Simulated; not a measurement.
# The cost of calculations on Ga32N31I

The system is a supercell of composition Ga32N31I. A run at the HSE06 level (64 atoms, 1×1×1 shifted k mesh) needed 15 s, on one NVIDIA GB200 GPU and 8 threads of an Arm Neoverse V2. Every run below took under a minute.

Cell: 64 atoms, edges of 8.996 Å, angles of 90°, 11.38 Å³ per atom. Single point with forces, populations and analysis of states, computed with an electronic-structure code. Settings: plane waves to 420 eV with PAW; a 1×1×1 shifted k mesh; no spin polarisation; symmetry off. HSE06 took 15 s on one NVIDIA GB200 GPU and 8 threads of an Arm Neoverse V2. Result: gap 1.23 eV, largest force 0.086 eV/Å.

At one k point in this cell, the results of HSE06 may be off.

Starting cell: 64 atoms, edges of 8.996 Å, angles of 90°, 11.38 Å³ per atom. Its atoms' positions may differ from those above. Relaxation of the atoms, run with an electronic-structure code. Further output: populations. Settings: plane waves to 420 eV with PAW; a 1×1×1 shifted k mesh; no spin polarisation; symmetry off. PBEsol took 6.6 s on one NVIDIA GB200 GPU and 8 threads of an Arm Neoverse V2. Result: gap 0.89 eV.

The HSE06 run was launched with `dft run in.yaml --threads 8 --pin off --max-ram 118750MiB --runs-dir r --events-out ev --progress --plain --backend cuda --devices 0, --max-vram 170GiB`.

Each time is the wall time of a single run on a shared host, where other jobs can slow it. Other jobs may have used the GPU too. The program was a development build of December 2026, and later builds may differ in speed. Gaps lie between the cell's highest filled and lowest empty level on the k mesh. The 1×1×1 mesh is coarse, and a denser one would cost more. The results hold for the settings shown, and need not be converged.
